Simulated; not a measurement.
# Cu6Se3 at 2 levels of theory: results, times and hardware

Cu6Se3 has 9 atoms, and is taken here as neutral and with spin multiplicity 3, which need not be its ground state. A run at the r²SCAN-D4/def2-SVP level (282 basis functions) finished in 36 s, on 4 threads of an Intel Xeon Platinum 8488C (Sapphire Rapids), building on an earlier run. Every run below took under a minute.

Neighbour distances: Cu–Se 2.45 Å, Cu–Cu 2.35 to 2.53 Å. Single points, run with an electronic-structure code. Settings: def2-SVP (282 functions); unrestricted; no search from other starts. Each one ran with 4 threads of an Intel Xeon Platinum 8488C (Sapphire Rapids).
- PBE-D4: 18 s; energy −17043.37634 hartree
- r²SCAN-D4 (started from an earlier run): 36 s; energy −17045.84191 hartree

No cost ratio is given, since the runs differ in settings.

The r²SCAN-D4 run was launched with `dft run in.yaml --threads 4 --pin off --events-out ev --progress --plain --max-ram 6963MiB`.

Each time is the wall time of a single run on a host shared with other jobs, which makes it rough. The program was a development build of December 2026, and later builds may differ in speed. Results belong to these settings; their convergence is not shown here.
